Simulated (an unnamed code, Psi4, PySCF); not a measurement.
# The cost of calculations on C2H6O

C2H6O has 9 atoms, and is taken here as neutral and with spin multiplicity 1. A run at the CCSD(T)/cc-pVQZ level (345 basis functions) finished in 4.6 s in the unnamed code, on one NVIDIA H100 GPU and 2 threads of an AMD EPYC 7R13 (Zen 3).

Neighbour distances: C–O 1.41 Å, C–H 1.09 to 1.10 Å. Single points, computed with the unnamed code.

| Method | Basis | Energy (hartree) | Correlation energy (hartree) | HOMO–LUMO gap (eV) | Wall time | Hardware | Notes |
| --- | --- | --- | --- | --- | --- | --- | --- |
| LDA | cc-pVQZ (345 functions) | −153.78493 | – | – | 1.8 s | 1 × NVIDIA H100 + 2 threads, AMD EPYC 7R13 (Zen 3) |  |
| PBE | cc-pVQZ (345 functions) | −154.89763 | – | 6.06 | 1.8 s | 1 × NVIDIA H100 + 2 threads, AMD EPYC 7R13 (Zen 3) |  |
| r²SCAN | cc-pVQZ (345 functions) | −155.00231 | – | – | 2.1 s | 1 × NVIDIA H100 + 2 threads, AMD EPYC 7R13 (Zen 3) |  |
| HF | cc-pVQZ (345 functions) | −154.13704 | – | – | 11 s | 1 thread, AMD EPYC 7R13 (Zen 3) | unrestricted |
| B3LYP | cc-pVQZ (345 functions) | −155.10318 | – | – | 1.9 s | 1 × NVIDIA H100 + 2 threads, AMD EPYC 7R13 (Zen 3) |  |
| HSE06 | cc-pVQZ (345 functions) | −154.90265 | – | – | 2.8 s | 1 × NVIDIA H100 + 2 threads, AMD EPYC 7R13 (Zen 3) |  |
| ωB97M-V | cc-pVQZ (345 functions) | −155.01561 | – | 12.04 | 4.4 s | 1 × NVIDIA H100 + 2 threads, AMD EPYC 7R13 (Zen 3) |  |
| B2PLYP | cc-pVQZ (345 functions) | −154.97743 | – | – | 3.7 s | 1 × NVIDIA H100 + 2 threads, AMD EPYC 7R13 (Zen 3) | 3 frozen orbitals |
| RPA@PBE | cc-pVQZ (345 functions) | −155.16706 | −1.06402 | – | 2.9 s | 1 × NVIDIA H100 + 2 threads, AMD EPYC 7R13 (Zen 3) | 3 frozen orbitals |
| MRCISD+Q(8,8) | cc-pVDZ (72 functions) | −154.60121 | – | – | 8.0 s | 1 × NVIDIA H100 + 2 threads, AMD EPYC 7R13 (Zen 3) | frozen core |
| CCSD(T) | cc-pVQZ (345 functions) | −154.82563 | −0.68859 | – | 4.6 s | 1 × NVIDIA H100 + 2 threads, AMD EPYC 7R13 (Zen 3) | 3 frozen orbitals |
| BCCD(T) | cc-pVQZ (345 functions) | −154.82578 | −0.68874 | – | 7.0 s | 1 × NVIDIA H100 + 2 threads, AMD EPYC 7R13 (Zen 3) | 3 frozen orbitals |
| CCSDT(Q) | cc-pVDZ (72 functions) | −154.60810 | −0.53266 | – | 5.5 s | 1 × NVIDIA H100 + 2 threads, AMD EPYC 7R13 (Zen 3) | 3 frozen orbitals |
| CCSDTQ | STO-3G (21 functions) | −152.32247 | −0.18957 | – | 26 s | 1 thread, AMD EPYC 7R13 (Zen 3) | 3 frozen orbitals |

No ratio to PBE/cc-pVQZ is drawn for the higher levels, because of different hardware or settings or a GPU on a shared host.

Another geometry was used too. Neighbour distances: C–O 1.40 Å, C–H 1.09 to 1.10 Å. Single points, computed with Psi4 1.11. Settings: cc-pVDZ (72 functions).

| Method | Energy (hartree) | Correlation energy (hartree) | HOMO–LUMO gap (eV) | Dipole (D) | Notes |
| --- | --- | --- | --- | --- | --- |
| PBE | −154.82604 | – | 6.65 | 1.02 |  |
| r²SCAN | −154.93502 | – | 7.68 | 1.12 |  |
| HF | −154.07619 | – | 16.39 | 1.43 |  |
| B3LYP | −155.02887 | – | 8.57 | 1.13 |  |
| B2PLYP | −154.86050 | – | – | – | 3 frozen orbitals; density fitting for correlation |
| MP2 | −154.55421 | −0.47802 | – | – | 3 frozen orbitals |
| MP3 | −154.58551 | −0.50932 | – | – | 3 frozen orbitals |
| CCSD(T) | −154.60615 | −0.52996 | – | – | 3 frozen orbitals |

MP2 gives 90 % of the correlation energy of CCSD(T).

Neighbour distances at the start: C–O 1.40 Å, C–H 1.11 to 1.12 Å. Geometry optimisations, run with the unnamed code.

| Method | Basis | Energy (hartree) | Dipole (D) | Wall time | Hardware | Notes |
| --- | --- | --- | --- | --- | --- | --- |
| LDA | def2-SVP (72 functions) | −153.59422 | 1.10 | 4.7 s | 2 threads, Arm Neoverse V2 |  |
| r²SCAN-D4 | def2-TZVPP (177 functions) | −154.99653 | 1.20 | 9.5 s | 4 threads, Intel Xeon 6975P-C (Granite Rapids) |  |
| B3LYP-D4 | def2-TZVPP (177 functions) | −155.10205 | 1.24 | 8.6 s | 4 threads, Intel Xeon 6975P-C (Granite Rapids) |  |
| B2PLYP | def2-TZVPP (177 functions) | −154.95894 | – | 29 s | 4 threads, Arm Neoverse V1 | 3 frozen orbitals |

No ratio to LDA/def2-SVP is drawn for r²SCAN-D4/def2-TZVPP, B3LYP-D4/def2-TZVPP or B2PLYP/def2-TZVPP, since the runs differ in hardware and settings.

Another geometry was used too. Neighbour distances: C–O 1.39 Å, C–H 1.10 to 1.11 Å. Single points, computed with PySCF 2.14.0 (with in-house routines). Settings: def2-TZVP (129 functions); density fitting. Hardware for each run: 1 thread of an Arm Neoverse N1.

| Method | Energy (hartree) | HOMO–LUMO gap (eV) | Dipole (D) |
| --- | --- | --- | --- |
| PBE-D3(BJ) | −154.89194 | 6.40 | 1.05 |
| r²SCAN-D3(BJ) | −154.99354 | 7.45 | 1.10 |
| HF | −154.12943 | 15.42 | 1.34 |
| HSE06 | −154.91624 | 8.03 | 1.16 |

The CCSD(T)/cc-pVQZ run was launched with `dft run in.yaml --threads 2 --pin off --events-out ev --progress --plain --max-ram 15360MiB --backend cuda --devices 0, --max-vram 18GiB`.

Each time is the wall time of a single run on a host shared with other jobs, which makes it rough. Other jobs may have used the GPU too. The times of the unnamed code are those of a development build of December 2026. Unless noted, its times include a search for a lower state from other starts. The results hold for the settings shown, and need not be converged.
